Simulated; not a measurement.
# How long does CCSD(T) take for C3H8BFO?

C3H8BFO (SMILES CCCOBF) has 14 atoms, and is taken here as neutral and with spin multiplicity 1. A run at the CCSD(T)/def2-SVP level (124 basis functions) took 22 s, on 2 threads of an Intel Xeon at 2.7 GHz. Every run below took under a minute.

Neighbour distances include: C–O 1.43 Å, B–F 1.34 Å, B–O 1.34 Å, C–C 1.52 to 1.53 Å. Single points, computed with an electronic-structure code. Hardware for each run: 2 threads of an Intel Xeon at 2.7 GHz.

| Method | Basis | Energy (hartree) | Correlation energy (hartree) | Wall time | Notes |
| --- | --- | --- | --- | --- | --- |
| MP2 | def2-TZVPP (298 functions) | −318.59546 | −1.10593 | 11 s | 6 frozen orbitals |
| CCSD(T) | def2-SVP (124 functions) | −318.07796 | −0.96046 | 22 s | 6 frozen orbitals |

No cost ratio is given, since the runs differ in settings.

Another geometry was used too. Neighbour distances include: C–O 1.42 Å, B–F 1.34 Å, B–O 1.32 Å, C–C 1.52 to 1.53 Å. Single point, computed with an electronic-structure code. Settings: def2-SVP (124 functions); no search from other starts. r²SCAN-D4 took 1.6 s on 2 threads of an Intel Xeon at 2.7 GHz. Result: energy −318.74039 hartree.

The CCSD(T)/def2-SVP run was launched with `dft run input.yaml --threads 2 --pin off --max-ram 4350MiB --events-out events.jsonl --progress --plain --runs-dir runs`.

Times are wall-clock times, each measured once on a host shared with other jobs, which makes it rough. The times of the program are those of a development build of December 2026. Unless noted, its times include a search for a lower state from other starts. The results hold for the settings shown, and need not be converged.
